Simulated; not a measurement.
# The cost of calculations on H2SBr

H2SBr (SMILES S.[Br-]) has 4 atoms, and is taken here with a charge of −1 and with spin multiplicity 1. A run at the CCSD(T)/def2-TZVPPD level (142 basis functions) needed 6.5 s, on 2 threads of an Intel Xeon Platinum 8124M. Every run below took under ten seconds.

Neighbour distances: S–H 1.34 to 1.41 Å. No bond of normal length joins Br and H2S, which come within 2.20 Å. Single points, computed with an electronic-structure code. Each run used 2 threads of an Intel Xeon Platinum 8124M.

| Method | Basis | Energy (hartree) | Correlation energy (hartree) | HOMO–LUMO gap (eV) | Wall time | Notes |
| --- | --- | --- | --- | --- | --- | --- |
| PBE-D4 | def2-TZVPPD (142 functions) | −2973.10198 | – | – | 1.0 s |  |
| revPBE-D4 | def2-TZVPPD (142 functions) | −2973.37482 | – | – | 1.0 s |  |
| B97M-V | def2-TZVPPD (142 functions) | −2973.09489 | – | – | 3.9 s |  |
| r²SCAN-D4 | def2-TZVPPD (142 functions) | −2973.61790 | – | – | 1.9 s |  |
| HF | STO-3G (29 functions) | −2938.86810 | – | – | 0.10 s |  |
| HSE06-D4 | def2-TZVPPD (142 functions) | −2973.22003 | – | – | 1.6 s |  |
| PBE0-D4 | def2-TZVPPD (142 functions) | −2973.22344 | – | 5.27 | 1.4 s |  |
| ωB97M-V | def2-TZVPPD (142 functions) | −2973.48583 | – | – | 4.1 s |  |
| B2PLYP | def2-TZVPPD (142 functions) | −2973.14905 | – | – | 2.4 s | 14 frozen orbitals |
| MP2 | def2-QZVPPD (243 functions) | −2972.08484 | −0.82283 | – | 6.0 s | 14 frozen orbitals |
| CCSD(T) | def2-TZVPPD (142 functions) | −2971.73654 | −0.53401 | – | 6.5 s | 14 frozen orbitals |

With matching settings and hardware, ωB97M-V/def2-TZVPPD took about 4.1 times as long as PBE-D4/def2-TZVPPD, B2PLYP/def2-TZVPPD about 2.4 times and CCSD(T)/def2-TZVPPD about 6.5 times. No ratio to PBE-D4/def2-TZVPPD is drawn for MP2/def2-QZVPPD, since the runs differ in settings.

The CCSD(T)/def2-TZVPPD run was launched with `dft run in.yaml --threads 2 --pin off --events-out ev --progress --plain --max-ram 5222MiB`.

Times are wall-clock times, each measured once on a host shared with other jobs, which makes it rough. The program was a development build of December 2026, and later builds may differ in speed. Unless noted, its times include a search for a lower state from other starts. The results hold for the settings shown, and need not be converged.
